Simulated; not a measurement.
# The cost of calculations on HfN4H7

HfN4H7 has 12 atoms, and is taken here as neutral and with spin multiplicity 2. A run at the CCSD(T)/def2-SVP level (123 basis functions) took 54 s, on 8 threads of an Arm Neoverse V1. Every run below took under a minute.

Neighbour distances: Hf–N 2.04 to 2.05 Å, N–H 1.02 Å. Single points, computed with an electronic-structure code. Settings: def2-SVP (123 functions); unrestricted; core potential. Each run used 8 threads of an Arm Neoverse V1.

| Method | Energy (hartree) | Correlation energy (hartree) | Wall time | Notes |
| --- | --- | --- | --- | --- |
| PBE | −270.89549 | – | 3.3 s |  |
| SVWN5 | −269.20547 | – | 1.6 s |  |
| r²SCAN | −271.04293 | – | 9.6 s |  |
| HF | −269.27251 | – | 2.0 s |  |
| B3LYP | −271.16369 | – | 3.9 s |  |
| PBE0-D4 | −270.87783 | – | 3.9 s |  |
| ωB97M-V | −270.96305 | – | 20 s |  |
| B2PLYP | −270.77883 | – | 5.1 s | 4 frozen orbitals |
| MP2 | −270.15414 | −0.88163 | 1.9 s | 4 frozen orbitals |
| RPA@PBE | −270.60182 | −1.41205 | 5.1 s | 4 frozen orbitals |
| CCSD(T) | −270.22478 | −0.95227 | 54 s | 4 frozen orbitals |

No ratio to PBE is drawn for the higher levels, because of different settings or searches for a lower state. MP2 gives 93 % of the correlation energy of CCSD(T).

The CCSD(T) run was launched with `dft run input.yaml --threads 8 --pin off --max-ram 17400MiB --events-out events.jsonl --progress --plain --runs-dir runs`.

Each time is the wall time of a single run on a host shared with other jobs, which makes it rough. The times of the program are those of a development build of December 2026. Unless noted, its times include a search for a lower state from other starts. Results belong to these settings; their convergence is not shown here.
